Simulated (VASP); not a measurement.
# How long does r²SCAN take for MnS?

The system is a crystal of composition MnS. A run at the r²SCAN level (2 atoms, 9×9×9 shifted k mesh) needed 2.0 min in VASP, with 1 MPI rank on an AMD EPYC (Zen 3). Every run below took under five minutes.

Cell: 2 atoms, space group Pm-3m, edges of 3.099 Å, angles of 90°, 14.88 Å³ per atom. Single points with populations, computed with VASP 6.6.1. Settings: spin-polarised.
- PBE (plane waves to 520 eV with PAW (Mn_pv, S); 6×6×6 mesh; also fields on a grid): 14 s with 1 MPI rank on an Intel Xeon Platinum 8488C (Sapphire Rapids); no gap, pressure −8.1 GPa, net moment 3.28 μB
- PBEsol (plane waves to 500 eV with PAW (Mn_pv, S); 11×11×11 mesh): 33 s with 1 MPI rank on an AMD EPYC (Zen 5); no gap, pressure −12.6 GPa, net moment 3.36 μB
- r²SCAN (plane waves to 550 eV with PAW (Mn_pv, S); 9×9×9 shifted mesh; total moment held): 2.0 min with 1 MPI rank on an AMD EPYC (Zen 3); pressure −29.7 GPa, net moment 0.00 μB

No ratio to PBE is drawn for r²SCAN, since the runs differ in hardware and settings. The time of r²SCAN includes a first step with PBE, which took 25 s.

Each step of the r²SCAN run was launched with `mpirun -np 1 vasp_std > vasp.out`.

Each time is the wall time of a single run on a shared host, where other jobs can slow it. The results hold for the settings shown, and need not be converged.
